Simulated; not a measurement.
# MgZnSiO at 2 levels of theory: results, times and hardware

MgZnSiO has 4 atoms, and is taken here as neutral and with spin multiplicity 3, which need not be its ground state. A run at the r²SCAN-D4/def2-SVP level (81 basis functions) took 12 s, on 1 thread of an Arm Neoverse V1. Every run below took under a minute.

Neighbour distances include: Zn–Si 2.55 Å, Mg–Zn 2.75 Å, Mg–Si 3.13 Å, Si–O 1.60 Å. Single points, computed with an electronic-structure code. Settings: unrestricted. Each run used 1 thread of an Arm Neoverse V1.

| Method | Basis | Energy (hartree) | Wall time | Notes |
| --- | --- | --- | --- | --- |
| r²SCAN-D4 | def2-SVP (81 functions) | −2343.59477 | 12 s | no search from other starts |
| HF | STO-3G (41 functions) | −2313.99741 | 17 s |  |

No cost ratio is given, since the runs differ in settings. ⟨S²⟩ of the unrestricted determinant reaches 3.57, against 2.00 for a pure spin state.

The r²SCAN-D4/def2-SVP run was launched with `dft run input.yaml --threads 1 --pin off --max-ram 2610MiB --events-out events.jsonl --progress --plain --runs-dir runs`.

Each time is the wall time of a single run on a shared host, where other jobs can slow it. The times of the program are those of a development build of December 2026. Unless noted, its times include a search for a lower state from other starts. The results hold for the settings shown, and need not be converged.
